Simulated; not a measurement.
CH2MgOS at 3 levels of theory: results, times and hardware

CH2MgOS has 6 atoms, and is taken here as neutral and with spin multiplicity 1. A run at the CCSD(T)/def2-TZVPP level (164 basis functions) needed 65 s, on 2 threads of an Intel Xeon at 2.5 GHz (Skylake/Cascade Lake). Every run below took under five minutes.

Neighbour distances include: Mg–S 2.27 Å, C–S 1.97 Å, Mg–O 1.86 Å, Mg–C 2.40 Å. Single points, run with an electronic-structure code. Each run used 2 threads of an Intel Xeon at 2.5 GHz (Skylake/Cascade Lake).

Method   Basis                       Energy (hartree)  Correlation energy (hartree)  HOMO–LUMO gap (eV)  Dipole (D)  Wall time  Notes
PBE0     def2-TZVPD (176 functions)  −712.51212        –                             3.07                5.92        8.4 s      also forces
CCSD(T)  def2-TZVPP (164 functions)  −711.93567        −0.83374                      –                   –           65 s       8 frozen orbitals

No cost ratio is given, since the runs differ in settings.

Another geometry was used too. Neighbour distances include: Mg–S 2.29 Å, C–S 1.85 Å, Mg–O 1.80 Å, Mg–C 2.43 Å. Single point, computed with an electronic-structure code. Settings: def2-SVP (74 functions); no search from other starts. r²SCAN-D4 took 2.3 s on 2 threads of an Intel Xeon at 2.5 GHz (Skylake/Cascade Lake). Result: energy −712.41978 hartree, HOMO–LUMO gap 1.48 eV.

The CCSD(T)/def2-TZVPP run was launched with:
    dft run input.yaml --threads 2 --pin off --max-ram 4350MiB --events-out events.jsonl --progress --plain --runs-dir runs

Times are wall-clock times, each measured once on a host shared with other jobs, which makes it rough. The times of the program are those of a development build of December 2026. Unless noted, its times include a search for a lower state from other starts. The results hold for the settings shown, and need not be converged.
